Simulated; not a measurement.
B15As16: results and run times by method

The system is a supercell of composition B15As16 with a charge of −1 per cell. A run at the HSE06 level (31 atoms, 1×1×1 shifted k mesh) finished in 33 s, on 8 threads of an Intel Xeon Platinum 8259CL (Cascade Lake), building on an earlier run. Every run below took under a minute.

Cell: 31 atoms, edges of 8.330 Å, angles of 109.5°, 14.35 Å³ per atom. Single points with forces, computed with an electronic-structure code. Settings: a 1×1×1 shifted k mesh; no spin polarisation. Each one ran with 8 threads of an Intel Xeon Platinum 8259CL (Cascade Lake).

Method  Basis                         Gap (eV)  Largest force (eV/Å)  Wall time  Notes
PBE     PAW (an earlier set), 550 eV  0.18      0.018                 6.0 s
r²SCAN  PAW (an earlier set), 500 eV  0.23      0.163                 5.8 s
HSE06   PAW (an earlier set), 420 eV  –         0.165                 33 s       started from an earlier run; also populations and analysis of states

No ratio to PBE is drawn for r²SCAN or HSE06, since the runs differ in settings. At one k point in this cell, the results of HSE06 may be off.

The HSE06 run was launched with:
    dft run input.yaml --threads 8 --pin off --max-ram 18841MiB --backend cpu --events-out ev --progress --plain --runs-dir out

Each time is the wall time of a single run on a shared host, where other jobs can slow it. The times of the program are those of a development build of December 2026. Gaps lie between the cell's highest filled and lowest empty level on the k mesh. The 1×1×1 mesh is coarse, and a denser one would cost more. Results belong to these settings; their convergence is not shown here.
